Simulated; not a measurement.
# How long does r²SCAN take for AlSiNH6Cl?

AlSiNH6Cl has 10 atoms, and is taken here with a charge of +1 and with spin multiplicity 1. A run at the r²SCAN-D4/def2-SVP level (98 basis functions) finished in 0.94 s, on 2 threads of an Intel Xeon 6975P-C (Granite Rapids). Every run below took under ten seconds.

Neighbour distances include: Si–Cl 2.12 Å, Al–Cl 2.23 Å, Si–N 1.81 Å, Al–N 2.11 Å. Single points, computed with an electronic-structure code. Each one ran with 2 threads of an Intel Xeon 6975P-C (Granite Rapids).

| Method | Basis | Energy (hartree) | HOMO–LUMO gap (eV) | Wall time | Notes |
| --- | --- | --- | --- | --- | --- |
| r²SCAN-D4 | def2-SVP (98 functions) | −1049.84326 | 5.20 | 0.94 s | no search from other starts |
| HF | STO-3G (38 functions) | −1036.42784 | – | 0.12 s |  |

No ratio is drawn from the two times, since the runs differ in settings.

The r²SCAN-D4/def2-SVP run was launched with `dft run input.yaml --threads 2 --pin off --max-ram 4350MiB --events-out events.jsonl --progress --plain --runs-dir runs`.

Each time is the wall time of a single run on a shared host, where other jobs can slow it. The times of the program are those of a development build of December 2026. Unless noted, its times include a search for a lower state from other starts. Results belong to these settings; their convergence is not shown here.
